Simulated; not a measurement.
# The cost of calculations on TiBrClF2

TiBrClF2 has 5 atoms, and is taken here with a charge of −1 and with spin multiplicity 2. A run at the LC-ωPBE/def2-SVPD level (148 basis functions) needed 16 s, on 4 threads of an Arm Neoverse V2. Every run below took under a minute.

Neighbour distances: Ti–Br 2.33 Å, Ti–Cl 2.17 Å, Ti–F 1.73 Å. Single points, run with an electronic-structure code. Settings: unrestricted. Each run used 4 threads of an Arm Neoverse V2.

| Method | Basis | Energy (hartree) | Wall time | Notes |
| --- | --- | --- | --- | --- |
| PBE | 6-31G (85 functions) | −4082.37985 | 11 s |  |
| revPBE | aug-cc-pVDZ (168 functions) | −4083.41145 | 28 s |  |
| LC-ωPBE | def2-SVPD (148 functions) | −4082.39441 | 16 s | also forces |

No ratio to PBE/6-31G is drawn for LC-ωPBE/def2-SVPD, since the runs differ in settings.

The LC-ωPBE/def2-SVPD run was launched with `dft run in.yaml --threads 4 --pin off --events-out ev --progress --plain --max-ram 10444MiB`.

Times are wall-clock times, each measured once on a host shared with other jobs, which makes it rough. The times of the program are those of a development build of December 2026. Unless noted, its times include a search for a lower state from other starts. The results hold for the settings shown, and need not be converged.
